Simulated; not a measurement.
GeHOF: results and run times by method

GeHOF has 4 atoms, and is taken here as neutral and with spin multiplicity 5, which need not be its ground state. A run at the CCSDT(Q)/cc-pVDZ level (60 basis functions) took 9.0 s, on one NVIDIA H100 GPU and 2 threads of an AMD EPYC 7R13 (Zen 3). Every run below took under a minute.

Neighbour distances: Ge–F 1.74 Å, Ge–O 1.81 Å, Ge–H 1.57 Å. Single points, computed with an electronic-structure code. Settings: cc-pVDZ (60 functions).

Method    Energy (hartree)  Correlation energy (hartree)  Wall time  Hardware                                            Notes
HF        −2249.94430       –                             4.1 s      1 thread, AMD EPYC 7R13 (Zen 3)                     unrestricted
CCSD(T)   −2250.34737       −0.41137                      26 s       1 thread, AMD EPYC 7R13 (Zen 3)                     16 frozen orbitals; restricted open-shell; also forces
CCSDT(Q)  −2250.35035       −0.40604                      9.0 s      1 × NVIDIA H100 + 2 threads, AMD EPYC 7R13 (Zen 3)  16 frozen orbitals; unrestricted

No ratio to HF is drawn for CCSD(T) or CCSDT(Q), since the runs differ in hardware or settings.

The CCSDT(Q) run was launched with:
    dft run in.yaml --threads 2 --pin off --events-out ev --progress --plain --max-ram 24576MiB --backend cuda --devices 0, --max-vram 18GiB

Each time is the wall time of a single run on a shared host, where other jobs can slow it. Other jobs may have used the GPU too. The times of the program are those of a development build of December 2026. Unless noted, its times include a search for a lower state from other starts. Results belong to these settings; their convergence is not shown here.
